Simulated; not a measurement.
# Timings for ZnSiH3O2: HF and r²SCAN

ZnSiH3O2 has 7 atoms, and is taken here as neutral and with spin multiplicity 2. A run at the r²SCAN-D4/def2-SVP level (92 basis functions) took 2.4 s, on 2 threads of an Intel Xeon 6975P-C (Granite Rapids). Every run below took under ten seconds.

Neighbour distances include: Zn–Si 2.52 Å, Zn–O 2.31 Å, Si–O 1.65 to 1.69 Å, Si–H 1.48 Å. Single points, computed with an electronic-structure code. Settings: unrestricted. Each run used 2 threads of an Intel Xeon 6975P-C (Granite Rapids).

| Method | Basis | Energy (hartree) | Wall time | Notes |
| --- | --- | --- | --- | --- |
| r²SCAN-D4 | def2-SVP (92 functions) | −2220.58170 | 2.4 s | no search from other starts |
| HF | STO-3G (40 functions) | −2192.48183 | 2.0 s |  |

No cost ratio is given, since the runs differ in settings. ⟨S²⟩ of the unrestricted determinant reaches 1.77, against 0.75 for a pure spin state.

The r²SCAN-D4/def2-SVP run was launched with `dft run input.yaml --threads 2 --pin off --max-ram 4350MiB --events-out events.jsonl --progress --plain --runs-dir runs`.

Times are wall-clock times, each measured once on a shared host, where other jobs can slow it. The times of the program are those of a development build of December 2026. Unless noted, its times include a search for a lower state from other starts. The results hold for the settings shown, and need not be converged.
